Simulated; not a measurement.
# How long does r²SCAN take for Be2CoPt?

The system is a crystal of composition Be2CoPt. A relaxation of cell and atoms at the r²SCAN level (4 atoms, 14×14×14 k mesh) needed 56 s, on 1 thread of an Arm Neoverse V1. Every run below took under a minute.

Starting cell: 4 atoms, space group Fm-3m, edges of 3.848 Å, angles of 60°, 10.07 Å³ per atom. Relaxations of cell and atoms, computed with an electronic-structure code. Settings: a 14×14×14 k mesh; no spin polarisation.
- PBE (plane waves to 420 eV with PAW): 14 s on 1 thread of an Arm Neoverse V2; relaxed volume 10.08 Å³/atom, no gap
- r²SCAN (plane waves to 500 eV with PAW): 56 s on 1 thread of an Arm Neoverse V1; relaxed volume 9.89 Å³/atom, no gap

No cost ratio is given, since the runs differ in hardware and settings.

The r²SCAN run was launched with `dft run input.yaml --threads 1 --pin off --max-ram 2560MiB --backend cpu --events-out ev --progress --plain --runs-dir out`.

Each time is the wall time of a single run on a host shared with other jobs, which makes it rough. The times of the program are those of a development build of December 2026. The results hold for the settings shown, and need not be converged.
